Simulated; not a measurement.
# C2H7FInO at 4 levels of theory: results, times and hardware

C2H7FInO (SMILES C[OH+][In]([CH3])[F]) has 12 atoms, and is taken here with a charge of +1 and with spin multiplicity 1. A run at the CCSD(T)/def2-SVP level (117 basis functions) needed 20 s, on 2 threads of an Intel Xeon Platinum 8259CL (Cascade Lake).

Neighbour distances include: In–F 1.94 Å, In–O 2.24 Å, In–C 2.12 Å, C–O 1.45 Å. Single points, run with an electronic-structure code. Settings: core potential. Each run used 2 threads of an Intel Xeon Platinum 8259CL (Cascade Lake).

| Method | Basis | Energy (hartree) | Correlation energy (hartree) | HOMO–LUMO gap (eV) | Wall time | Notes |
| --- | --- | --- | --- | --- | --- | --- |
| PBE0 | def2-SVPD (174 functions) | −444.95098 | – | 7.38 | 8.4 s | also forces |
| MP2 | def2-TZVPP (272 functions) | −444.36234 | −1.12229 | – | 9.0 s | 8 frozen orbitals |
| CCSD(T) | def2-SVP (117 functions) | −443.73429 | −0.81027 | – | 20 s | 8 frozen orbitals |

No ratio to PBE0/def2-SVPD is drawn for MP2/def2-TZVPP or CCSD(T)/def2-SVP, since the runs differ in settings.

Another geometry was used too. Neighbour distances include: In–F 1.96 Å, In–O 2.27 Å, In–C 2.26 Å, C–O 1.44 Å. Single point, run with an electronic-structure code. Settings: def2-SVP (117 functions); no search from other starts; core potential. r²SCAN-D4 took 2.4 s on 2 threads of an Intel Xeon Platinum 8259CL (Cascade Lake). Result: energy −445.13627 hartree, HOMO–LUMO gap 4.63 eV.

The CCSD(T)/def2-SVP run was launched with `dft run input.yaml --threads 2 --pin off --max-ram 4350MiB --events-out events.jsonl --progress --plain --runs-dir runs`.

Each time is the wall time of a single run on a host shared with other jobs, which makes it rough. The program was a development build of December 2026, and later builds may differ in speed. Unless noted, its times include a search for a lower state from other starts. Results belong to these settings; their convergence is not shown here.
